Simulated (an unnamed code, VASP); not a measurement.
# Ru2Sn3 at 2 levels of theory: results, times and hardware

The system is a crystal of composition Ru2Sn3. A relaxation of cell and atoms at the r²SCAN level (20 atoms, 5×5×4 k mesh) took 2.0 min in the unnamed code, on 6 threads of an AMD EPYC 9R45 (Zen 5).

Starting cell: 20 atoms, space group P-4c2, edges of 6.172, 6.172 and 9.915 Å, angles of 90°, 18.88 Å³ per atom. Relaxation of cell and atoms, run with the unnamed code. Settings: plane waves to 500 eV with PAW (an earlier set); a 5×5×4 k mesh; no spin polarisation. r²SCAN took 2.0 min on 6 threads of an AMD EPYC 9R45 (Zen 5). Result: relaxed volume 19.15 Å³/atom, no gap.

The cell is the same as at the start above. Single point with forces, stress and field gradients, run with VASP 6.6.1. Settings: plane waves to 400 eV with PAW (Ru_pv, Sn_d); a 6×6×4 k mesh; no spin polarisation; PBE with 1 MPI rank on an AMD EPYC (Zen 5). Result: no gap, pressure 4.8 GPa, largest force 0.564 eV/Å.

The forces show that the atoms are well away from equilibrium.

The r²SCAN run was launched with `dft run input.yaml --threads 6 --pin off --max-ram 14336MiB --backend cpu --events-out ev --progress --plain --runs-dir out`.

Each time is the wall time of a single run on a shared host, where other jobs can slow it. The unnamed code was a development build of December 2026, and later builds may differ in speed. The results hold for the settings shown, and need not be converged.
